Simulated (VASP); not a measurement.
# LiCa7F16 at 2 levels of theory: results, times and hardware

The system is a supercell of composition LiCa7F16. A run at the r²SCAN level (24 atoms, 3×3×3 k mesh) took 6.6 min in VASP, on one NVIDIA H100 GPU and 4 MPI ranks on an AMD EPYC 7R13 (Zen 3).

Cell: 24 atoms, edges of 7.724 Å, angles of 60°, 13.58 Å³ per atom. Single points with forces, stress and populations, run with VASP 6.6.1. Settings: a 3×3×3 k mesh; spin-polarised.

| Method | Basis | Gap (eV) | Pressure (GPa) | Largest force (eV/Å) | Net moment (μB) | Wall time | Hardware | Notes |
| --- | --- | --- | --- | --- | --- | --- | --- | --- |
| PBE | PAW (Ca_sv, F, Li_sv), 650 eV | none | 1.8 | 0.032 | 0.99 | 19 min | 1 MPI rank, AMD EPYC (Zen 5) |  |
| r²SCAN | PAW (Ca_sv, F, Li_sv), 720 eV | 0.01 | −0.9 | 0.087 | 1.00 | 6.6 min | 1 × NVIDIA H100 + 4 MPI ranks, AMD EPYC 7R13 (Zen 3) | also field gradients |

No cost ratio is given, since the runs differ in hardware and settings. The time of r²SCAN includes a first step with PBE, which took 2.9 min.

Each step of the r²SCAN run was launched with `mpirun -np 4 vasp_std > vasp.out`.

Times are wall-clock times, each measured once on a shared host, where other jobs can slow it. Other jobs may have used the GPU too. Gaps lie between the cell's highest filled and lowest empty level on the k mesh. The results hold for the settings shown, and need not be converged.
